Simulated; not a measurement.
# What PBE and HSE06 cost for SiCl2

The system is a periodic cell of composition SiCl2. A run at the HSE06 level (6 atoms, 4×4×4 k mesh) needed 14 min, on 1 thread of an AMD EPYC 9R45 (Zen 5).

Cell: 6 atoms, space group P-1, edges of 5.849, 6.258 and 8.161 Å, angles of 103.1°, 99.4° and 111.4°, 43.45 Å³ per atom. Single points with forces, stress, bands on a path, DOS, populations and fields on a grid, run with an electronic-structure code. Settings: plane waves to 420 eV with PAW; no spin polarisation. Hardware for each run: 1 thread of an AMD EPYC 9R45 (Zen 5).
- PBE (6×4×4 mesh; also Bader charges): 64 s; gap 2.99 eV, pressure 0.0 GPa, largest force 0.010 eV/Å
- HSE06 (4×4×4 mesh): 14 min; gap 4.00 eV, pressure −0.6 GPa, largest force 0.317 eV/Å

No ratio is drawn from the two times, since the runs differ in settings.

The HSE06 run was launched with `dft run input.yaml --threads 1 --pin off --max-ram 2560MiB --backend cpu --events-out ev --progress --plain --runs-dir out`.

Times are wall-clock times, each measured once on a host shared with other jobs, which makes it rough. The program was a development build of December 2026, and later builds may differ in speed. Gaps are read on the k mesh, which can miss the band edges. The results hold for the settings shown, and need not be converged.
